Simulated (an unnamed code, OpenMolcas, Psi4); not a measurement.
# How long does CCSD(T) take for C2H6Ga?

C2H6Ga has 9 atoms, and is taken here with a charge of +1 and with spin multiplicity 1. A run at the CCSD(T)/def2-TZVP level (146 basis functions) finished in 32 s in the unnamed code, on 1 thread of an Intel Xeon Platinum 8259CL (Cascade Lake).

Neighbour distances: Ga–C 1.91 Å, C–H 1.10 Å. Single points, run with the unnamed code. Settings: def2-TZVP (146 functions). Hardware for each run: 1 thread of an Intel Xeon Platinum 8259CL (Cascade Lake).

| Method | Energy (hartree) | Correlation energy (hartree) | Wall time | Notes |
| --- | --- | --- | --- | --- |
| PBE | −2004.04170 | – | 2.8 s |  |
| SVWN5 | −2000.65949 | – | 1.7 s |  |
| r²SCAN | −2004.38468 | – | 4.8 s |  |
| HF | −2002.27231 | – | 1.6 s |  |
| B3LYP | −2004.50744 | – | 4.5 s |  |
| CAM-B3LYP | −2004.51515 | – | 5.1 s |  |
| PBE0-D4 | −2004.09916 | – | 3.9 s |  |
| B2PLYP | −2004.00053 | – | 6.9 s | 11 frozen orbitals |
| MP2 | −2002.81784 | −0.54551 | 3.6 s | 11 frozen orbitals |
| RPA@PBE | −2003.12424 | −0.89683 | 7.8 s | 11 frozen orbitals |
| CCSD(T) | −2002.86628 | −0.59395 | 32 s | 11 frozen orbitals |

With matching settings and hardware, PBE0-D4 took about 1.4 times as long as PBE, B2PLYP about 2.4 times and MP2 about 1.3 times. No ratio to PBE is drawn for RPA@PBE or CCSD(T), because of different settings or searches for a lower state. MP2 gives 92 % of the correlation energy of CCSD(T).

Another geometry was used too. Neighbour distances: Ga–C 2.00 Å, C–H 1.09 Å. Single points, run with Psi4 1.11. Settings: 6-31G* (72 functions).

| Method | Energy (hartree) | Correlation energy (hartree) | HOMO–LUMO gap (eV) | Hardware | Notes |
| --- | --- | --- | --- | --- | --- |
| PBE | −2003.69333 | – | 2.70 | 1 thread, Intel Xeon 6975P-C (Granite Rapids) |  |
| r²SCAN | −2004.02605 | – | 3.07 | 1 thread, AMD EPYC 7R43 (Zen 3) |  |
| HF | −2001.91423 | – | 10.15 | 1 thread, Intel Xeon 6975P-C (Granite Rapids) |  |
| B3LYP | −2004.15610 | – | 4.08 | 1 thread, Intel Xeon 6975P-C (Granite Rapids) | also forces |
| B2PLYP | −2003.63007 | – | – | 1 thread, AMD EPYC 7R43 (Zen 3) | 11 frozen orbitals; density fitting for correlation |
| MP2 | −2002.40312 | −0.48889 | – | 1 thread, Intel Xeon 6975P-C (Granite Rapids) | 11 frozen orbitals |
| MP3 | −2002.40416 | −0.48994 | – | 1 thread, Intel Xeon 6975P-C (Granite Rapids) | 11 frozen orbitals |
| CCSD(T) | −2002.43522 | −0.52100 | – | 1 thread, Intel Xeon 6975P-C (Granite Rapids) | 11 frozen orbitals |

MP2 gives 94 % of the correlation energy of CCSD(T).

The geometry is the same as just above. Single points, run with OpenMolcas 26.06. Settings: 6-31G* (72 functions). Each one ran with 1 thread of an Intel Xeon 6975P-C (Granite Rapids).

| Method | Energy (hartree) | Correlation energy (hartree) | HOMO–LUMO gap (eV) | Notes |
| --- | --- | --- | --- | --- |
| PBE | −2003.69333 | – | 2.70 |  |
| r²SCAN | −2004.02610 | – | 3.07 |  |
| HF | −2001.91423 | – | 10.15 |  |
| B3LYP | −2004.15610 | – | 4.08 |  |
| B2PLYP | −2003.62935 | – | – | 11 frozen orbitals |
| MP2 | −2002.40312 | −0.48889 | – | 11 frozen orbitals |
| CCSD(T) | −2002.43522 | −0.52100 | – | 11 frozen orbitals |

MP2 gives 94 % of the correlation energy of CCSD(T).

The CCSD(T)/def2-TZVP run was launched with `dft run molecule.yaml --threads 1 --pin off --max-ram 3480MiB --events-out events.jsonl --progress --plain --runs-dir runs`.

Times are wall-clock times, each measured once on a shared host, where other jobs can slow it. The times of the unnamed code are those of a development build of December 2026. Unless noted, its times include a search for a lower state from other starts. Results belong to these settings; their convergence is not shown here.
